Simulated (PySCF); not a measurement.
# The cost of calculations on C2H6OP

C2H6OP (SMILES COC=[PH2+]) has 10 atoms, and is taken here with a charge of +1 and with spin multiplicity 1. An NMR calculation at the PBE0/pcSseg-1 level (105 basis functions) took 12 s in PySCF, on 1 thread of an Intel Xeon at 2.7 GHz.

Neighbour distances: C–P 1.78 Å, C–O 1.26 to 1.44 Å, P–H 1.42 Å, C–H 1.09 to 1.10 Å. NMR calculation, computed with PySCF 2.14.0 (with in-house routines). Settings: pcSseg-1 (105 functions); density fitting. PBE0 took 12 s on 1 thread of an Intel Xeon at 2.7 GHz. Result: mean C shielding 20.0 ppm, mean H shielding 25.07 ppm, HOMO–LUMO gap 5.59 eV.

The geometry is the same as above. Single point, computed with PySCF 2.14.0 (with in-house routines). Settings: def2-TZVP (166 functions); density fitting; continuum solvent, tetrahydrofuran. ωB97X-D3(BJ) took 9.8 s on 1 thread of an Intel Xeon at 2.7 GHz. Result: energy −496.30292 hartree, HOMO–LUMO gap 10.08 eV.

Times are wall-clock times, each measured once on a host shared with other jobs, which makes it rough. The results hold for the settings shown, and need not be converged.
